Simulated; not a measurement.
# BPH3F3: results and run times by method

BPH3F3 has 8 atoms, and is taken here with a charge of +1 and with spin multiplicity 2. A run at the PBE0-D4/def2-TZVP level (179 basis functions) needed 3.3 s, on 4 threads of an Arm Neoverse V1, building on an earlier run. Every run below took under ten seconds.

Neighbour distances: B–F 1.33 Å, P–H 1.43 Å. No bond of normal length joins BF3 and PH3, which come within 2.76 Å. Single points, run with an electronic-structure code. Settings: def2-TZVP (179 functions); unrestricted; no search from other starts; started from an earlier run. Hardware for each run: 4 threads of an Arm Neoverse V1.

| Method | Energy (hartree) | Wall time |
| --- | --- | --- |
| PBE-D4 | −666.97993 | 2.6 s |
| r²SCAN-D4 | −667.29931 | 5.5 s |
| PBE0-D4 | −667.00993 | 3.3 s |

No ratio to PBE-D4 is drawn for r²SCAN-D4 or PBE0-D4, because of a start from an earlier run.

The PBE0-D4 run was launched with `dft run in.yaml --threads 4 --pin off --events-out ev --progress --plain --max-ram 3916MiB`.

Times are wall-clock times, each measured once on a shared host, where other jobs can slow it. The times of the program are those of a development build of December 2026. The results hold for the settings shown, and need not be converged.
